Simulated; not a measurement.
# In32GeAs31: results and run times by method

The system is a supercell of composition In32GeAs31 with a charge of −1 per cell. A run at the HSE06 level (64 atoms, 1×1×1 shifted k mesh) finished in 78 s, on one NVIDIA GB300 GPU and 8 threads of an Arm Neoverse V2. Every run below took under five minutes.

Cell: 64 atoms, edges of 12.175 Å, angles of 90°, 28.20 Å³ per atom. Single point with forces, populations and analysis of states, run with an electronic-structure code. Settings: plane waves to 420 eV with PAW; a 1×1×1 shifted k mesh; no spin polarisation; symmetry off. HSE06 took 78 s on one NVIDIA GB300 GPU and 8 threads of an Arm Neoverse V2. Result: largest force 0.036 eV/Å.

At one k point in this cell, the results of HSE06 may be off.

Starting cell: 64 atoms, edges of 12.175 Å, angles of 90°, 28.20 Å³ per atom. Its atoms' positions may differ from those above. Relaxation of the atoms, run with an electronic-structure code. Further output: populations. Settings: plane waves to 420 eV with PAW; a 1×1×1 shifted k mesh; no spin polarisation; symmetry off. PBEsol took 8.2 s on one NVIDIA GB300 GPU and 8 threads of an Arm Neoverse V2. Result: gap 1.02 eV.

The HSE06 run was launched with `dft run in.yaml --threads 8 --pin off --max-ram 118750MiB --runs-dir r --events-out ev --progress --plain --backend cuda --devices 0,`.

Times are wall-clock times, each measured once on a host shared with other jobs, which makes it rough. Other jobs may have used the GPU too. The times of the program are those of a development build of December 2026. Gaps lie between the cell's highest filled and lowest empty level on the k mesh. The results hold for the settings shown, and need not be converged.
